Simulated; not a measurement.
# Timings for C2H10B3N3: HF and r²SCAN

C2H10B3N3 (SMILES CN1BNBN(C)B1) has 18 atoms, and is taken here as neutral and with spin multiplicity 1. A run at the r²SCAN-D4/def2-SVP level (162 basis functions) took 2.5 s, on 4 threads of an Arm Neoverse V1. Every run below took under ten seconds.

Neighbour distances include: C–N 1.45 Å, B–N 1.42 Å, N–H 1.01 Å, C–H 1.09 Å. Single points, computed with an electronic-structure code. Each run used 4 threads of an Arm Neoverse V1.

| Method | Basis | Energy (hartree) | Wall time | Notes |
| --- | --- | --- | --- | --- |
| r²SCAN-D4 | def2-SVP (162 functions) | −320.83688 | 2.5 s | no search from other starts |
| HF | STO-3G (50 functions) | −315.29341 | 0.24 s |  |

No ratio is drawn from the two times, since the runs differ in settings.

The r²SCAN-D4/def2-SVP run was launched with `dft run input.yaml --threads 4 --pin off --max-ram 7830MiB --events-out events.jsonl --progress --plain --runs-dir runs`.

Times are wall-clock times, each measured once on a shared host, where other jobs can slow it. The times of the program are those of a development build of December 2026. Unless noted, its times include a search for a lower state from other starts. The results hold for the settings shown, and need not be converged.
